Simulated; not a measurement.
# The cost of calculations on BSnSiH3

BSnSiH3 (SMILES [BH2][SnH]=[Si]) has 6 atoms, and is taken here as neutral and with spin multiplicity 3, which need not be its ground state. A run at the r²SCAN-D4/def2-SVP level (73 basis functions) needed 2.9 s, on 2 threads of an Arm Neoverse V1. Every run below took under ten seconds.

Neighbour distances: Sn–Si 2.53 Å, B–Sn 2.28 Å, Sn–H 1.81 Å, B–H 1.17 Å. Single points, run with an electronic-structure code. Settings: unrestricted. Hardware for each run: 2 threads of an Arm Neoverse V1.
- r²SCAN-D4 (def2-SVP, 73 functions; no search from other starts; core potential): 2.9 s; energy −530.20597 hartree
- HF (STO-3G, 44 functions): 1.9 s; energy −6274.86806 hartree

No ratio is drawn from the two times, since the runs differ in settings.

The r²SCAN-D4/def2-SVP run was launched with `dft run input.yaml --threads 2 --pin off --max-ram 4350MiB --events-out events.jsonl --progress --plain --runs-dir runs`.

Times are wall-clock times, each measured once on a shared host, where other jobs can slow it. The program was a development build of December 2026, and later builds may differ in speed. Unless noted, its times include a search for a lower state from other starts. The results hold for the settings shown, and need not be converged.
